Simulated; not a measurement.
# The cost of calculations on C4H5FN2Si

C4H5FN2Si (SMILES C=N[SiH](F)C=CC#N) has 13 atoms, and is taken here as neutral and with spin multiplicity 1. A run at the CCSD(T)/def2-SVP level (141 basis functions) needed 32 s, on 4 threads of an Arm Neoverse V1.

Neighbour distances include: Si–F 1.65 Å, Si–N 1.74 Å, Si–C 1.89 Å, C–N 1.18 to 1.27 Å. Single points, computed with an electronic-structure code. Each run used 4 threads of an Arm Neoverse V1.
- MP2 (def2-TZVPP, 329 functions; 12 frozen orbitals): 11 s; energy −653.22101 hartree, correlation energy −1.37456 hartree
- CCSD(T) (def2-SVP, 141 functions; 12 frozen orbitals): 32 s; energy −652.50389 hartree, correlation energy −1.19653 hartree

No cost ratio is given, since the runs differ in settings.

Another geometry was used too. Neighbour distances include: Si–F 1.62 Å, Si–N 1.71 Å, Si–C 1.89 Å, C–N 1.15 to 1.25 Å. Single point, computed with an electronic-structure code. Settings: def2-SVP (141 functions); no search from other starts. r²SCAN-D4 took 2.0 s on 4 threads of an Arm Neoverse V1. Result: energy −653.69598 hartree.

The CCSD(T)/def2-SVP run was launched with `dft run input.yaml --threads 4 --pin off --max-ram 7830MiB --events-out events.jsonl --progress --plain --runs-dir runs`.

Times are wall-clock times, each measured once on a host shared with other jobs, which makes it rough. The times of the program are those of a development build of December 2026. Unless noted, its times include a search for a lower state from other starts. Results belong to these settings; their convergence is not shown here.
